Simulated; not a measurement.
# The cost of calculations on CHF2OSi

CHF2OSi (SMILES F[CH]O[Si]F) has 6 atoms, and is taken here as neutral and with spin multiplicity 2. A run at the r²SCAN-D4/def2-SVP level (79 basis functions) needed 4.5 s, on 1 thread of an Arm Neoverse V1. Every run below took under ten seconds.

Neighbour distances include: Si–F 1.63 Å, Si–O 1.66 Å, C–F 1.36 Å, C–O 1.29 Å. Single points, computed with an electronic-structure code. Settings: unrestricted. Hardware for each run: 1 thread of an Arm Neoverse V1.
- r²SCAN-D4 (def2-SVP, 79 functions; no search from other starts): 4.5 s; energy −602.60202 hartree
- HF (STO-3G, 30 functions): 0.24 s; energy −593.47841 hartree

No cost ratio is given, since the runs differ in settings.

The r²SCAN-D4/def2-SVP run was launched with `dft run input.yaml --threads 1 --pin off --max-ram 2610MiB --events-out events.jsonl --progress --plain --runs-dir runs`.

Each time is the wall time of a single run on a host shared with other jobs, which makes it rough. The program was a development build of December 2026, and later builds may differ in speed. Unless noted, its times include a search for a lower state from other starts. The results hold for the settings shown, and need not be converged.
